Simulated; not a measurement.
# What PBE and B3LYP cost for GeH2BrCl3

GeH2BrCl3 has 7 atoms, and is taken here as neutral and with spin multiplicity 1. A geometry optimisation at the B3LYP/def2-SVP level (128 basis functions) took 55 s, on 4 threads of an Arm Neoverse V1. Every run below took under a minute.

Neighbour distances at the start: Ge–Cl 2.16 Å, Br–H 1.50 Å, Ge–H 1.55 Å. No bond of normal length joins GeHCl3 and HBr, which come within 1.87 Å. Geometry optimisation, run with an electronic-structure code. Settings: def2-SVP (128 functions). B3LYP took 55 s on 4 threads of an Arm Neoverse V1. Result: energy −6032.19064 hartree, dipole 2.62 D.

Neighbour distances at the start: Ge–Cl 2.15 to 2.21 Å, Br–H 1.51 Å, Ge–H 1.55 Å. No bond of normal length joins GeHCl3 and HBr, which come within 2.57 Å. Geometry optimisation, computed with an electronic-structure code. Settings: def2-SVP (128 functions). PBE-D4 took 5.5 s on 4 threads of an AMD EPYC 9R45 (Zen 5). Result: energy −6030.81808 hartree, dipole 2.84 D.

The B3LYP run was launched with `dft run input.yaml --threads 4 --pin off --max-ram 5120MiB --backend cpu --events-out ev --progress --plain --runs-dir out`.

Each time is the wall time of a single run on a shared host, where other jobs can slow it. The times of the program are those of a development build of December 2026. Unless noted, its times include a search for a lower state from other starts. Results belong to these settings; their convergence is not shown here.
